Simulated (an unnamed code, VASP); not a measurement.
# MgSi at 5 levels of theory: results, times and hardware

The system is a crystal of composition MgSi. A run at the HSE06 level (4 atoms, 6×6×4 k mesh) took 44 s in the unnamed code, on one NVIDIA H100 GPU and 2 threads of an AMD EPYC 7R13 (Zen 3).

Cell: 4 atoms, space group Cmcm, edges of 5.630, 5.630 and 4.340 Å, angles of 90°, 90° and 149°, 17.69 Å³ per atom. Single points with forces and stress, run with the unnamed code. Settings: no spin polarisation.

| Method | Basis | k mesh | Gap (eV) | Pressure (GPa) | Largest force (eV/Å) | Wall time | Hardware | Notes |
| --- | --- | --- | --- | --- | --- | --- | --- | --- |
| PBE | PAW, 420 eV | 9×9×6 | none | 0.1 | 0.150 | 6.3 s | 2 threads, Intel Xeon at 2.5 GHz (Skylake/Cascade Lake) |  |
| r²SCAN | PAW, 500 eV | 9×9×6 | none | −1.1 | 0.189 | 16 s | 2 threads, Intel Xeon at 2.5 GHz (Skylake/Cascade Lake) |  |
| HSE06 | PAW, 420 eV | 6×6×4 | none | −0.8 | 0.295 | 44 s | 1 × NVIDIA H100 + 2 threads, AMD EPYC 7R13 (Zen 3) | also bands on a path and fields on a grid |
| PBE0 | PAW, 420 eV | 6×6×4 | none | −1.2 | 0.288 | 15 s | 1 × NVIDIA H100 + 2 threads, AMD EPYC 7R13 (Zen 3) |  |

No ratio to PBE is drawn for r²SCAN, HSE06 or PBE0, since the runs differ in hardware or settings.

The starting cell is the same as above. Relaxation of cell and atoms, computed with VASP 6.6.1. Settings: plane waves to 600 eV with PAW (Mg, Si); a 9×9×6 k mesh; no spin polarisation. r²SCAN result: relaxed volume 17.41 Å³/atom, no gap.

The starting cell is the same as at the start above. Relaxations of cell and atoms, computed with the unnamed code. Settings: plane waves to 420 eV with PAW; no spin polarisation.

| Method | k mesh | Relaxed volume (Å³/atom) | Gap (eV) | Wall time | Hardware |
| --- | --- | --- | --- | --- | --- |
| PBEsol | 9×9×6 | 17.34 | none | 32 s | 2 threads, Intel Xeon Platinum 8259CL (Cascade Lake) |
| PBE0 | 6×6×4 | 17.37 | none | 88 s | 1 × NVIDIA H100 + 2 threads, AMD EPYC 7R13 (Zen 3) |

The r²SCAN (VASP) run was launched with `mpirun -np 1 vasp_std > vasp.out`.

Times are wall-clock times, each measured once on a host shared with other jobs, which makes it rough. Other jobs may have used the GPU too. The unnamed code was a development build of December 2026, and later builds may differ in speed. Results belong to these settings; their convergence is not shown here.
